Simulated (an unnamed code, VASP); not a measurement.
# Timings for Tl3SbO4: r²SCAN

The system is a crystal of composition Tl3SbO4. A relaxation of cell and atoms at the r²SCAN+rVV10 level (8 atoms, 6×6×6 k mesh) finished in 21 min in VASP, with 1 MPI rank on an AMD EPYC (Zen 5).

Starting cell: 8 atoms, space group Pm-3m, edges of 5.038 Å, angles of 90°, 15.98 Å³ per atom. Relaxation of cell and atoms, run with VASP 6.6.1. Settings: plane waves to 660 eV with PAW (O, Sb, Tl_d); a 6×6×6 k mesh; no spin polarisation. r²SCAN+rVV10 took 21 min with 1 MPI rank on an AMD EPYC (Zen 5). Result: relaxed volume 16.13 Å³/atom, no gap.

The time of r²SCAN+rVV10 includes a first relaxation with PBE, which took 3.3 min.

Starting cell: 8 atoms, space group P1, edges of 4.999, 4.951 and 5.020 Å, angles of 89.3°, 90.9° and 89.4°, 15.53 Å³ per atom. Relaxation of cell and atoms, run with the unnamed code. Further output: fields on a grid. Settings: plane waves to 420 eV with PAW; a 4×4×4 k mesh; no spin polarisation; PBEsol. Result: relaxed volume 17.29 Å³/atom, no gap.

Each step of the r²SCAN+rVV10 run was launched with `mpirun -np 1 vasp_std > vasp.out`.

Each time is the wall time of a single run on a shared host, where other jobs can slow it. The results hold for the settings shown, and need not be converged.
